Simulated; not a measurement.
# Timings for NiGe2O3: PBE and r²SCAN

The system is a crystal of composition NiGe2O3. A run at the r²SCAN level (6 atoms, 6×6×6 k mesh) took 9.1 s, on 1 thread of an Intel Xeon 6975P-C (Granite Rapids). Every run below took under a minute.

Cell: 6 atoms, space group R-3m, edges of 4.288 Å, angles of 81.3°, 12.72 Å³ per atom. Single points with forces and stress, computed with an electronic-structure code. Settings: a 6×6×6 k mesh; no spin polarisation. Each run used 1 thread of an Intel Xeon 6975P-C (Granite Rapids).

| Method | Basis | Gap (eV) | Pressure (GPa) | Largest force (eV/Å) | Wall time | Notes |
| --- | --- | --- | --- | --- | --- | --- |
| PBE | PAW, 420 eV | none | 0.0 | 0.001 | 59 s | also bands on a path, DOS, Bader charges, populations and fields on a grid |
| r²SCAN | PAW, 500 eV | none | −5.0 | 0.594 | 9.1 s |  |

No ratio is drawn from the two times, since the runs differ in settings.

The r²SCAN run was launched with `dft run input.yaml --threads 1 --pin off --max-ram 2560MiB --backend cpu --events-out ev --progress --plain --runs-dir out`.

Times are wall-clock times, each measured once on a host shared with other jobs, which makes it rough. The times of the program are those of a development build of December 2026. The results hold for the settings shown, and need not be converged.
